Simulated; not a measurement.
# What PBE and PBE0 cost for Cu4S3

Cu4S3 has 7 atoms, and is taken here with a charge of +1 and with spin multiplicity 2. A run at the PBE0-D4/def2-SVP level (178 basis functions) finished in 29 s, on 4 threads of an Arm Neoverse V2. Every run below took under a minute.

Neighbour distances: Cu–Cu 2.41 to 2.67 Å, Cu–S 2.16 to 2.27 Å. Single points, computed with an electronic-structure code. Settings: def2-SVP (178 functions); unrestricted; no search from other starts. Each one ran with 4 threads of an Arm Neoverse V2.

| Method | Energy (hartree) | Wall time | Notes |
| --- | --- | --- | --- |
| PBE-D4 | −7753.83655 | 21 s | started from an earlier run |
| CAM-B3LYP-D4 | −7755.69352 | 36 s | started from an earlier run |
| PBE0-D4 | −7753.89907 | 29 s |  |

No ratio to PBE-D4 is drawn for CAM-B3LYP-D4 or PBE0-D4, because of different settings or a start from an earlier run. ⟨S²⟩ of the unrestricted determinant reaches 1.71, against 0.75 for a pure spin state.

The PBE0-D4 run was launched with `dft run in.yaml --threads 4 --pin off --events-out ev --progress --plain --max-ram 4787MiB`.

Each time is the wall time of a single run on a host shared with other jobs, which makes it rough. The times of the program are those of a development build of December 2026. The results hold for the settings shown, and need not be converged.
